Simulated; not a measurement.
# Timings for C6H7ClO: r²SCAN, CCSD(T) and more

C6H7ClO (SMILES OC1=CC=C(Cl)CC1) has 15 atoms, and is taken here as neutral and with spin multiplicity 1. A run at the CCSD(T)/def2-SVP level (151 basis functions) needed 1.9 min, on 2 threads of an Intel Xeon at 2.5 GHz (Skylake/Cascade Lake). Every run below took under five minutes.

Neighbour distances include: C–Cl 1.75 Å, C–O 1.36 Å, C–C 1.36 to 1.54 Å, O–H 0.98 Å. Single points, computed with an electronic-structure code. Each one ran with 2 threads of an Intel Xeon at 2.5 GHz (Skylake/Cascade Lake).
- MP2 (def2-TZVPP, 357 functions; 12 frozen orbitals): 48 s; energy −767.13527 hartree, correlation energy −1.39662 hartree
- CCSD(T) (def2-SVP, 151 functions; 12 frozen orbitals): 1.9 min; energy −766.46111 hartree, correlation energy −1.22463 hartree

No ratio is drawn from the two times, since the runs differ in settings.

Another geometry was used too. Neighbour distances include: C–Cl 1.73 Å, C–O 1.36 Å, C–C 1.33 to 1.53 Å, O–H 0.97 Å. Single point, computed with an electronic-structure code. Settings: def2-SVP (151 functions); no search from other starts. r²SCAN-D4 took 6.6 s on 2 threads of an Intel Xeon at 2.5 GHz (Skylake/Cascade Lake). Result: energy −767.67685 hartree, HOMO–LUMO gap 3.53 eV.

The CCSD(T)/def2-SVP run was launched with `dft run input.yaml --threads 2 --pin off --max-ram 5220MiB --events-out events.jsonl --progress --plain --runs-dir runs`.

Times are wall-clock times, each measured once on a host shared with other jobs, which makes it rough. The program was a development build of December 2026, and later builds may differ in speed. Unless noted, its times include a search for a lower state from other starts. Results belong to these settings; their convergence is not shown here.
